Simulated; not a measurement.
What PBE and PBE-QIDH cost for C2H8Si2

C2H8Si2 has 12 atoms, and is taken here with a charge of +1 and with spin multiplicity 2. A run at the PBE-QIDH/def2-TZVPD level (232 basis functions) finished in 33 s, on 4 threads of an AMD EPYC 7R13 (Zen 3). Every run below took under a minute.

Neighbour distances include: Si–Si 2.33 Å, Si–C 1.91 Å, C–C 1.55 Å, Si–H 1.49 Å. Single point with forces, run with an electronic-structure code. Settings: def2-TZVPP (258 functions); unrestricted; density fitting. PBE-D3(BJ)-ATM took 8.0 s on 4 threads of an AMD EPYC 7R13 (Zen 3). Result: energy −659.28443 hartree.

Another geometry was used too. Neighbour distances include: Si–Si 2.18 Å, Si–C 1.95 to 2.22 Å, C–C 1.49 Å, Si–H 1.46 to 1.67 Å. No bond of normal length joins C2H7Si2 and H, which come within 1.85 Å. The geometry need not be a minimum. Single point, run with an electronic-structure code. Settings: def2-TZVPD (232 functions); unrestricted; scalar-relativistic. PBE-QIDH (12 frozen orbitals) took 33 s on 4 threads of an AMD EPYC 7R13 (Zen 3). Result: energy −660.05721 hartree.

The PBE-QIDH/def2-TZVPD run was launched with:
    dft run in.yaml --threads 4 --pin off --events-out ev --progress --plain --max-ram 10444MiB

Times are wall-clock times, each measured once on a shared host, where other jobs can slow it. The program was a development build of December 2026, and later builds may differ in speed. Unless noted, its times include a search for a lower state from other starts. The results hold for the settings shown, and need not be converged.
